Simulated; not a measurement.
# C6H10 at 8 levels of theory: results, times and hardware

C6H10 has 16 atoms, and is taken here with a charge of +1 and with spin multiplicity 2. A run at the CCSD(T)/def2-TZVPP level (326 basis functions) finished in 41 s, on one NVIDIA H100 GPU and 2 threads of an AMD EPYC 7R13 (Zen 3). Every run below took under a minute.

Neighbour distances: C–C 1.20 to 1.53 Å, C–H 1.06 to 1.10 Å. Single points, run with an electronic-structure code. Settings: unrestricted. Each one ran with one NVIDIA H100 GPU and 2 threads of an AMD EPYC 7R13 (Zen 3).

| Method | Basis | Energy (hartree) | Correlation energy (hartree) | Wall time | Notes |
| --- | --- | --- | --- | --- | --- |
| PBE-D4 | def2-TZVPP (326 functions) | −234.00801 | – | 9.5 s |  |
| r²SCAN-D4 | def2-TZVPP (326 functions) | −234.17938 | – | 9.0 s |  |
| B3LYP-D4 | def2-TZVPP (326 functions) | −234.34834 | – | 7.0 s |  |
| PBE0-D4 | def2-TZVPP (326 functions) | −234.03263 | – | 6.5 s |  |
| ωB97M-V | def2-TZVPP (326 functions) | −234.18798 | – | 14 s |  |
| B2PLYP | def2-TZVPP (326 functions) | −234.08963 | – | 9.0 s | 6 frozen orbitals |
| MP2 | def2-QZVPP (642 functions) | −233.74571 | −0.99906 | 24 s | 6 frozen orbitals |
| CCSD(T) | def2-TZVPP (326 functions) | −233.78268 | −1.04679 | 41 s | 6 frozen orbitals |

No ratio to PBE-D4/def2-TZVPP is drawn for the higher levels, because of different settings or searches for a lower state.

The CCSD(T)/def2-TZVPP run was launched with `dft run in.yaml --threads 2 --pin off --events-out ev --progress --plain --max-ram 22528MiB --backend cuda --devices 0, --max-vram 18GiB`.

Each time is the wall time of a single run on a host shared with other jobs, which makes it rough. Other jobs may have used the GPU too. The times of the program are those of a development build of December 2026. Unless noted, its times include a search for a lower state from other starts. Results belong to these settings; their convergence is not shown here.
